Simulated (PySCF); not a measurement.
# The cost of calculations on C2H9GaO2

C2H9GaO2 has 14 atoms, and is taken here as neutral and with spin multiplicity 1. A run at the ωB97X-D3(BJ)/ma-def2-TZVP level (246 basis functions) finished in 15 s in PySCF, on 1 thread of an Arm Neoverse V2. Every run below took under a minute.

Neighbour distances include: Ga–O 1.87 to 2.16 Å, Ga–C 1.96 Å, C–O 1.39 Å, Ga–H 1.57 Å. Single points, run with PySCF 2.14.0 (with in-house routines). Settings: density fitting. Each one ran with 1 thread of an Arm Neoverse V2.

| Method | Basis | Energy (hartree) | HOMO–LUMO gap (eV) | Dipole (D) | Wall time | Notes |
| --- | --- | --- | --- | --- | --- | --- |
| LC-ωPBE | def2-SVP (133 functions) | −2156.16475 | 12.51 | 1.83 | 12 s |  |
| ωB97X-D3(BJ) | ma-def2-TZVP (246 functions) | −2157.11114 | 10.65 | 2.15 | 15 s | continuum solvent, dichloromethane |

No ratio is drawn from the two times, since the runs differ in settings.

Each time is the wall time of a single run on a host shared with other jobs, which makes it rough. The results hold for the settings shown, and need not be converged.
